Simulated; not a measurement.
# ZrTl3 at 2 levels of theory: results, times and hardware

The system is a crystal of composition ZrTl3. A relaxation of cell and atoms at the r²SCAN level (4 atoms, 4×4×4 k mesh) finished in 25 s, on 1 thread of an Arm Neoverse V2. Every run below took under a minute.

Starting cell: 4 atoms, space group Pm-3m, edges of 4.552 Å, angles of 90°, 23.57 Å³ per atom. Relaxation of cell and atoms, computed with an electronic-structure code. Further output: fields on a grid. Settings: plane waves to 500 eV with PAW; a 4×4×4 k mesh; no spin polarisation. r²SCAN took 25 s on 1 thread of an Arm Neoverse V2. Result: relaxed volume 24.30 Å³/atom, no gap.

Starting cell: 4 atoms, space group Pm-3m, edges of 4.660 Å, angles of 90°, 25.29 Å³ per atom. Relaxation of cell and atoms, run with an electronic-structure code. Further output: fields on a grid. Settings: plane waves to 420 eV with PAW; a 10×10×10 k mesh; no spin polarisation. PBE took 42 s on 1 thread of an Arm Neoverse V1. Result: relaxed volume 25.11 Å³/atom, no gap.

The r²SCAN run was launched with `dft run input.yaml --threads 1 --pin off --max-ram 2560MiB --backend cpu --events-out ev --progress --plain --runs-dir out`.

Times are wall-clock times, each measured once on a shared host, where other jobs can slow it. The times of the program are those of a development build of December 2026. Results belong to these settings; their convergence is not shown here.
